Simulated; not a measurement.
What PBE and r²SCAN cost for HfZr3Te8

The system is a crystal of composition HfZr3Te8. A run at the r²SCAN level (12 atoms, 6×6×6 k mesh) finished in 12 min, on 4 threads of an Intel Xeon at 2.5 GHz (Skylake/Cascade Lake).

Cell: 12 atoms, space group P2/m, edges of 6.889, 7.943 and 7.078 Å, angles of 90°, 32.28 Å³ per atom. Single points with forces, stress, bands on a path, DOS, populations and fields on a grid, run with an electronic-structure code. Settings: a 6×6×6 k mesh; no spin polarisation. Hardware for each run: 4 threads of an Intel Xeon at 2.5 GHz (Skylake/Cascade Lake).

Method  Basis        Gap (eV)  Pressure (GPa)  Largest force (eV/Å)  Wall time
PBE     PAW, 420 eV  none      0.0             0.003                 6.5 min
PBEsol  PAW, 420 eV  none      −2.6            0.198                 6.2 min
r²SCAN  PAW, 500 eV  none      0.0             0.168                 12 min

No ratio to PBE is drawn for r²SCAN, since the runs differ in settings.

The r²SCAN run was launched with:
    dft run input.yaml --threads 4 --pin off --max-ram 8192MiB --backend cpu --events-out ev --progress --plain --runs-dir out

Each time is the wall time of a single run on a host shared with other jobs, which makes it rough. The program was a development build of December 2026, and later builds may differ in speed. Results belong to these settings; their convergence is not shown here.
